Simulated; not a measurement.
# What LDA and CCSD(T) cost for C2H8AlBO

C2H8AlBO (SMILES [BH2][AlH][CH2]CO) has 13 atoms, and is taken here as neutral and with spin multiplicity 1. A run at the CCSD(T)/def2-TZVPP level (278 basis functions) took 82 s, on 4 threads of an Intel Xeon Platinum 8488C (Sapphire Rapids). Every run below took under five minutes.

Neighbour distances include: Al–C 1.97 Å, Al–B 2.12 Å, C–O 1.42 Å, C–C 1.51 Å. Single points, run with an electronic-structure code. Each run used 4 threads of an Intel Xeon Platinum 8488C (Sapphire Rapids).

| Method | Basis | Energy (hartree) | Correlation energy (hartree) | HOMO–LUMO gap (eV) | Dipole (D) | Wall time | Notes |
| --- | --- | --- | --- | --- | --- | --- | --- |
| LDA | def2-TZVPP (278 functions) | −420.87581 | – | 2.50 | – | 0.95 s |  |
| BLYP-D4 | def2-TZVPP (278 functions) | −423.48263 | – | 2.72 | – | 1.5 s |  |
| B97M-V | def2-TZVPP (278 functions) | −423.47207 | – | 3.18 | – | 4.7 s |  |
| r²SCAN-D4 | def2-TZVPP (278 functions) | −423.40411 | – | 3.25 | 1.30 | 2.6 s | also forces |
| HSE06-D4 | def2-TZVPP (278 functions) | −423.19528 | – | 4.16 | – | 2.2 s |  |
| PBE0-D4 | def2-TZVPP (278 functions) | −423.21249 | – | 4.94 | – | 2.1 s |  |
| ωB97X-V | def2-TZVPP (278 functions) | −423.44814 | – | 9.48 | – | 4.6 s |  |
| B2PLYP | def2-TZVPP (278 functions) | −423.26671 | – | – | – | 3.7 s | 9 frozen orbitals |
| MP2 | aug-cc-pVTZ (418 functions) | −422.65590 | −0.78025 | – | – | 2.6 s | 9 frozen orbitals; density fitting |
| RPA@PBE | def2-TZVPP (278 functions) | −423.14029 | −1.31880 | – | – | 5.5 s | 9 frozen orbitals |
| CCSD(T) | def2-TZVPP (278 functions) | −422.72666 | −0.85007 | – | – | 82 s | 9 frozen orbitals |

At the same numerical settings on the same kind of machine, B2PLYP/def2-TZVPP took about 2.5 times as long as BLYP-D4/def2-TZVPP, RPA@PBE/def2-TZVPP about 3.6 times and CCSD(T)/def2-TZVPP about 54 times. No ratio to BLYP-D4/def2-TZVPP is drawn for r²SCAN-D4/def2-TZVPP or MP2/aug-cc-pVTZ, since the runs differ in settings.

The CCSD(T)/def2-TZVPP run was launched with `dft run in.yaml --threads 4 --pin off --events-out ev --progress --plain --max-ram 10444MiB`.

Each time is the wall time of a single run on a host shared with other jobs, which makes it rough. The times of the program are those of a development build of December 2026. Unless noted, its times include a search for a lower state from other starts. Results belong to these settings; their convergence is not shown here.
